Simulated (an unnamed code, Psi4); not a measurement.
# CH2BF: results and run times by method

CH2BF has 5 atoms, and is taken here with a charge of −1 and with spin multiplicity 2. A run at the tau-HCTHh/heavy-aug-cc-pVDZ level (79 basis functions) needed 18 s in Psi4, on 1 thread of an Intel Xeon at 2.6 GHz (Ice Lake).

Neighbour distances: C–F 1.31 Å, B–C 1.47 Å, B–H 1.17 to 1.18 Å. Single point, run with the unnamed code. Settings: STO-3G (17 functions); restricted open-shell; scalar-relativistic; CCSDT (no frozen orbitals). Result: energy −160.93812 hartree, correlation energy −0.15069 hartree.

The geometry is the same as above. Single point with forces, computed with Psi4 1.11. Settings: heavy-aug-cc-pVDZ (79 functions); unrestricted. tau-HCTHh took 18 s on 1 thread of an Intel Xeon at 2.6 GHz (Ice Lake). Result: energy −163.89768 hartree.

The highest filled level lies above zero in at least one run, where the extra charge is then held only by the finite basis.

The tau-HCTHh/heavy-aug-cc-pVDZ run was launched with `psi4 calc.inp calc.out -n 1`.

Times are wall-clock times, each measured once on a shared host, where other jobs can slow it. The unnamed code was a development build of December 2026. The results hold for the settings shown, and need not be converged.
